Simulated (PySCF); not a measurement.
# C5H12SSi at 2 levels of theory: results, times and hardware

C5H12SSi (SMILES CSC1CCC[SiH2]1) has 19 atoms, and is taken here as neutral and with spin multiplicity 1. A run at the PBE0/def2-SVP level (166 basis functions) took 9.4 s in PySCF, on 1 thread of an Intel Xeon Platinum 8581C (Emerald Rapids). Every run below took under a minute.

Neighbour distances include: C–S 1.81 to 1.83 Å, Si–C 1.91 to 1.92 Å, C–C 1.53 Å, Si–H 1.46 Å. NMR calculation, computed with PySCF 2.14.0 (with in-house routines). Settings: pcSseg-1 (193 functions); density fitting; continuum solvent, acetone. B97-2 took 25 s on 1 thread of an Intel Xeon Platinum 8581C (Emerald Rapids). Result: mean C shielding 160.6 ppm, mean H shielding 29.64 ppm, HOMO–LUMO gap 6.84 eV.

The geometry is the same as above. Single point, run with PySCF 2.14.0 (with in-house routines). Settings: def2-SVP (166 functions); density fitting; continuum solvent, acetone. PBE0 took 9.4 s on 1 thread of an Intel Xeon Platinum 8581C (Emerald Rapids). Result: energy −884.58280 hartree, HOMO–LUMO gap 7.20 eV, dipole 2.46 D.

Each time is the wall time of a single run on a host shared with other jobs, which makes it rough. Results belong to these settings; their convergence is not shown here.
